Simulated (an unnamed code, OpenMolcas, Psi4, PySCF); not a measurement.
# What PBE and CCSD(T) cost for C2F4O

C2F4O has 7 atoms, and is taken here with a charge of +1 and with spin multiplicity 2. A run at the CCSD(T)/cc-pVDZ level (98 basis functions) took 4.5 min in the unnamed code, on 1 thread of an Arm Neoverse V2.

Neighbour distances: C–F 1.32 to 1.33 Å, C–O 1.17 Å, C–C 1.54 Å. Single points, computed with the unnamed code. Settings: cc-pVDZ (98 functions); unrestricted. Each one ran with 1 thread of an Arm Neoverse V2.

| Method | Energy (hartree) | Correlation energy (hartree) | Wall time | Notes |
| --- | --- | --- | --- | --- |
| BLYP | −550.33468 | – | 13 s |  |
| PBE | −549.86533 | – | 12 s |  |
| r²SCAN | −550.15390 | – | 28 s |  |
| HF | −547.95170 | – | 5.1 s |  |
| B3LYP | −550.36845 | – | 14 s |  |
| PBE0 | −549.84127 | – | 14 s |  |
| ωB97M-V | −550.24810 | – | 2.3 min |  |
| PBE-QIDH | −549.62997 | – | 22 s | 7 frozen orbitals |
| MP2 | −549.07883 | −1.12713 | 6.6 s | 7 frozen orbitals |
| RPA@PBE | −549.55997 | −1.74153 | 26 s | 7 frozen orbitals |
| CCSD(T) | −549.13888 | −1.18718 | 4.5 min | 7 frozen orbitals |

No ratio to PBE is drawn for the higher levels, because of different settings or searches for a lower state. MP2 gives 95 % of the correlation energy of CCSD(T).

The geometry is the same as above. Single points, computed with Psi4 1.11. Settings: cc-pVDZ (98 functions); unrestricted.

| Method | Energy (hartree) | Correlation energy (hartree) | Hardware | Notes |
| --- | --- | --- | --- | --- |
| SVWN5 | −546.66626 | – | 1 thread, Intel Xeon 6975P-C (Granite Rapids) | also forces |
| M06-L | −550.32641 | – | 1 thread, Intel Xeon 6975P-C (Granite Rapids) | also forces |
| HF | −547.95170 | – | 1 thread, AMD EPYC 7R43 (Zen 3) |  |
| M06-2X | −550.18911 | – | 1 thread, Intel Xeon 6975P-C (Granite Rapids) | also forces |
| B2PLYP | −549.95146 | – | 1 thread, AMD EPYC 7R43 (Zen 3) | 7 frozen orbitals; density fitting for correlation |
| MP2 | −549.07883 | −1.12713 | 1 thread, AMD EPYC 7R43 (Zen 3) | 7 frozen orbitals |
| MP3 | −549.08296 | −1.13125 | 1 thread, AMD EPYC 7R43 (Zen 3) | 7 frozen orbitals |
| CCSD | −549.10811 | −1.15641 | 1 thread, AMD EPYC 7R43 (Zen 3) | 7 frozen orbitals |

MP2 gives 97 % of the correlation energy of CCSD.

The geometry is the same as above. Single points, computed with OpenMolcas 26.06. Settings: cc-pVDZ (98 functions); unrestricted. Hardware for each run: 1 thread of an Arm Neoverse V1.

| Method | Energy (hartree) |
| --- | --- |
| PBE | −549.86533 |
| r²SCAN | −550.15389 |
| HF | −547.95170 |
| B3LYP | −550.36845 |

The geometry is the same as above. Single points, computed with PySCF 2.14.0. Settings: cc-pVDZ (98 functions); unrestricted. Each one ran with 1 thread of an Arm Neoverse V2.

| Method | Energy (hartree) |
| --- | --- |
| PBE | −549.86533 |
| r²SCAN | −550.15389 |
| B3LYP | −550.36845 |

The CCSD(T) run was launched with `dft run run.yaml --threads 1 --pin off --max-ram 3480MiB --events-out events.jsonl --progress --plain --runs-dir runs`.

Times are wall-clock times, each measured once on a shared host, where other jobs can slow it. The unnamed code was a development build of December 2026, and later builds may differ in speed. Unless noted, its times include a search for a lower state from other starts. Results belong to these settings; their convergence is not shown here.
